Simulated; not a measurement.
# Ag2GeS3: results and run times by method

The system is a crystal of composition Ag2GeS3. A run at the r²SCAN level (12 atoms, 6×6×6 k mesh) took 2.4 min, on 2 threads of an Arm Neoverse V1.

Starting cell: 12 atoms, space group Cmc2_1, edges of 6.878, 6.878 and 6.446 Å, angles of 90°, 90° and 61.5°, 22.32 Å³ per atom. Relaxation of cell and atoms, run with an electronic-structure code. Settings: plane waves to 420 eV with PAW; a 6×6×6 k mesh; no spin polarisation. PBE took 9.5 min on 1 thread of an Arm Neoverse V1. Result: relaxed volume 22.99 Å³/atom, gap 0.44 eV.

Another cell: 12 atoms, space group Cmc2_1, edges of 6.876, 6.876 and 6.344 Å, angles of 90°, 90° and 62°, 22.06 Å³ per atom. Single point with forces, stress and populations, computed with an electronic-structure code. Settings: plane waves to 500 eV with PAW; a 6×6×6 k mesh; no spin polarisation. r²SCAN took 2.4 min on 2 threads of an Arm Neoverse V1. Result: gap 0.43 eV, pressure 1.2 GPa, largest force 3.345 eV/Å.

The forces show that the atoms are well away from equilibrium.

The r²SCAN run was launched with `dft run input.yaml --threads 2 --pin off --max-ram 3584MiB --backend cpu --events-out ev --progress --plain --runs-dir out`.

Each time is the wall time of a single run on a host shared with other jobs, which makes it rough. The times of the program are those of a development build of December 2026. Gaps are read on the k mesh, which can miss the band edges. Results belong to these settings; their convergence is not shown here.
